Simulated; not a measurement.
# In7Sb7: results and run times by method

In7Sb7 has 14 atoms, and is taken here with a charge of +1 and with spin multiplicity 2. A run at the PBE0-D4/def2-TZVP level (700 basis functions) took 26 s, on one NVIDIA H100 GPU and 2 threads of an AMD EPYC 7R13 (Zen 3). Every run below took under five minutes.

Neighbour distances: Sb–Sb 2.89 Å, In–Sb 2.69 to 3.47 Å, In–In 3.15 to 3.51 Å. Single points, run with an electronic-structure code. Settings: def2-TZVP (700 functions); unrestricted; no search from other starts; density fitting; core potential. Hardware for each run: one NVIDIA H100 GPU and 2 threads of an AMD EPYC 7R13 (Zen 3).
- BLYP-D4 (started from an earlier run): 8.5 s; energy −3012.58738 hartree
- PBE-D4 (started from an earlier run): 13 s; energy −3013.23241 hartree
- PBE0-D4: 26 s; energy −3013.26219 hartree

No ratio to PBE-D4 is drawn for PBE0-D4, since the runs differ in settings.

The starting geometry is the same as above. Geometry optimisation, run with an electronic-structure code. Settings: def2-SVP (364 functions); unrestricted; no search from other starts; core potential. r²SCAN-D4 took 2.0 min on one NVIDIA H100 GPU and 2 threads of an AMD EPYC 7R13 (Zen 3). Result: energy −3014.25630 hartree.

The PBE0-D4/def2-TZVP run was launched with `dft run in.yaml --threads 2 --pin off --events-out ev --progress --plain --max-ram 31744MiB --backend cuda --devices 0, --max-vram 18GiB`.

Times are wall-clock times, each measured once on a shared host, where other jobs can slow it. Other jobs may have used the GPU too. The times of the program are those of a development build of December 2026. The results hold for the settings shown, and need not be converged.
